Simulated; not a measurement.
# C4H3NOSe: results and run times by method

C4H3NOSe (SMILES O=Cc1cc[se]n1) has 10 atoms, and is taken here as neutral and with spin multiplicity 1. A run at the CCSD(T)/def2-SVP level (131 basis functions) finished in 6.9 s, on 4 threads of an Intel Xeon 6975P-C (Granite Rapids). Every run below took under ten seconds.

Neighbour distances include: N–Se 1.81 Å, C–Se 1.86 Å, C–O 1.21 Å, C–N 1.32 Å. Single points, run with an electronic-structure code. Each run used 4 threads of an Intel Xeon 6975P-C (Granite Rapids).
- MP2 (def2-TZVPP, 276 functions; 15 frozen orbitals): 4.5 s; energy −2683.76431 hartree, correlation energy −1.32638 hartree
- CCSD(T) (def2-SVP, 131 functions; 15 frozen orbitals): 6.9 s; energy −2682.96901 hartree, correlation energy −1.16049 hartree

No cost ratio is given, since the runs differ in settings.

Another geometry was used too. Neighbour distances include: N–Se 1.76 Å, C–Se 1.85 Å, C–O 1.20 Å, C–N 1.32 Å. Single point, run with an electronic-structure code. Settings: def2-SVP (131 functions); no search from other starts. r²SCAN-D4 took 0.80 s on 4 threads of an Intel Xeon 6975P-C (Granite Rapids). Result: energy −2685.06184 hartree.

The CCSD(T)/def2-SVP run was launched with `dft run input.yaml --threads 4 --pin off --max-ram 7830MiB --events-out events.jsonl --progress --plain --runs-dir runs`.

Times are wall-clock times, each measured once on a shared host, where other jobs can slow it. The times of the program are those of a development build of December 2026. Unless noted, its times include a search for a lower state from other starts. The results hold for the settings shown, and need not be converged.
